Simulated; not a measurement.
# The cost of calculations on C2HF3

C2HF3 (SMILES F.FC#CF) has 6 atoms, and is taken here as neutral and with spin multiplicity 1. A run at the r²SCAN-D4/def2-SVP level (75 basis functions) needed 0.76 s, on 2 threads of an Arm Neoverse V2.

Neighbour distances: C–F 1.28 to 1.29 Å, C–C 1.20 Å, F–H 0.93 Å. No bond of normal length joins C2F2 and HF, which come within 2.07 Å. Single points, computed with an electronic-structure code. Each one ran with 2 threads of an Arm Neoverse V2.
- r²SCAN-D4 (def2-SVP, 75 functions; no search from other starts): 0.76 s; energy −375.71406 hartree
- HF (STO-3G, 26 functions): 0.08 s; energy −369.31543 hartree

No ratio is drawn from the two times, since the runs differ in settings.

The r²SCAN-D4/def2-SVP run was launched with `dft run input.yaml --threads 2 --pin off --max-ram 4350MiB --events-out events.jsonl --progress --plain --runs-dir runs`.

Times are wall-clock times, each measured once on a shared host, where other jobs can slow it. The program was a development build of December 2026, and later builds may differ in speed. Unless noted, its times include a search for a lower state from other starts. Results belong to these settings; their convergence is not shown here.
